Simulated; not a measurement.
# The cost of calculations on CrAl47O72

The system is a supercell of composition CrAl47O72 with a charge of +3 per cell. A run at the HSE06 level (120 atoms, 1×1×1 shifted k mesh) finished in 41 s, on one NVIDIA GB300 GPU and 8 threads of an Arm Neoverse V2.

Cell: 120 atoms, edges of 9.548, 9.548 and 13.014 Å, angles of 90°, 90° and 120°, 8.56 Å³ per atom. Single point with forces, populations and analysis of states, computed with an electronic-structure code. Settings: plane waves to 420 eV with PAW; a 1×1×1 shifted k mesh; no spin polarisation; symmetry off. HSE06 took 41 s on one NVIDIA GB300 GPU and 8 threads of an Arm Neoverse V2. Result: gap 1.56 eV, largest force 1.244 eV/Å.

The forces show that the atoms are well away from equilibrium.

Starting cell: 120 atoms, edges of 9.548, 9.548 and 13.014 Å, angles of 90°, 90° and 120°, 8.56 Å³ per atom. Its atoms' positions may differ from those above. Relaxation of the atoms, computed with an electronic-structure code. Further output: populations. Settings: plane waves to 420 eV with PAW; a 1×1×1 shifted k mesh; no spin polarisation; symmetry off. PBEsol took 15 s on one NVIDIA GB300 GPU and 8 threads of an Arm Neoverse V2. Result: gap 0.68 eV.

The HSE06 run was launched with `dft run in.yaml --threads 8 --pin off --max-ram 118750MiB --runs-dir r --events-out ev --progress --plain --backend cuda --devices 0,`.

Times are wall-clock times, each measured once on a host shared with other jobs, which makes it rough. Other jobs may have used the GPU too. The program was a development build of December 2026, and later builds may differ in speed. Gaps lie between the cell's highest filled and lowest empty level on the k mesh. The 1×1×1 mesh is coarse, and a denser one would cost more. Results belong to these settings; their convergence is not shown here.
